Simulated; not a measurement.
# How long does HSE06 take for Sr8Ti9O24?

The system is a supercell of composition Sr8Ti9O24 with a charge of +2 per cell. A run at the HSE06 level (41 atoms, 1×1×1 shifted k mesh) finished in 2.0 min, on 7 threads of an Arm Neoverse V2. Every run below took under five minutes.

Starting cell: 41 atoms, edges of 7.783 Å, angles of 90°, 11.50 Å³ per atom. Relaxation of the atoms, computed with an electronic-structure code. Further output: populations. Settings: plane waves to 420 eV with PAW; a 1×1×1 shifted k mesh; no spin polarisation; symmetry off. PBEsol took 78 s on 7 threads of an Arm Neoverse V2. Result: gap 0.34 eV.

Cell: 41 atoms, edges of 7.783 Å, angles of 90°, 11.50 Å³ per atom. Its atoms' positions may differ from those above. Single point with forces, populations and analysis of states, computed with an electronic-structure code. Settings: plane waves to 420 eV with PAW; a 1×1×1 shifted k mesh; no spin polarisation; symmetry off. HSE06 took 2.0 min on 7 threads of an Arm Neoverse V2. Result: gap 1.29 eV, largest force 1.081 eV/Å.

The forces show that the atoms are well away from equilibrium.

The HSE06 run was launched with `dft run in.yaml --threads 7 --pin off --max-ram 13300MiB --runs-dir r --events-out ev --progress --plain`.

Each time is the wall time of a single run on a host shared with other jobs, which makes it rough. The program was a development build of December 2026, and later builds may differ in speed. Gaps lie between the cell's highest filled and lowest empty level on the k mesh. The 1×1×1 mesh is coarse, and a denser one would cost more. Results belong to these settings; their convergence is not shown here.
